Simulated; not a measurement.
# GeH3OF: results and run times by method

GeH3OF (SMILES [OH][GeH2][F]) has 6 atoms, and is taken here as neutral and with spin multiplicity 3, which need not be its ground state. A run at the PBE0/def2-TZVPD level (161 basis functions) took 21 s, on 2 threads of an Intel Xeon at 2.5 GHz (Skylake/Cascade Lake).

Neighbour distances: Ge–F 1.76 Å, Ge–O 1.78 Å, Ge–H 1.52 to 1.53 Å, O–H 0.96 Å. Single point, computed with an electronic-structure code. Settings: def2-TZVPD (161 functions); unrestricted. PBE0 took 21 s on 2 threads of an Intel Xeon at 2.5 GHz (Skylake/Cascade Lake). Result: energy −2253.31795 hartree.

Another geometry was used too. Neighbour distances: Ge–F 1.74 Å, Ge–O 1.76 Å, Ge–H 1.53 Å, O–H 0.96 Å. Single point with forces, computed with an electronic-structure code. Settings: cc-pVTZ-DK (145 functions); unrestricted. revPBE-D4 took 13 s on 2 threads of an AMD EPYC 7R13 (Zen 3). Result: energy −2275.52325 hartree, dipole 1.65 D.

The PBE0/def2-TZVPD run was launched with `dft run input.yaml --threads 2 --pin off --max-ram 4350MiB --events-out events.jsonl --progress --plain --runs-dir runs`.

Each time is the wall time of a single run on a shared host, where other jobs can slow it. The times of the program are those of a development build of December 2026. Unless noted, its times include a search for a lower state from other starts. Results belong to these settings; their convergence is not shown here.
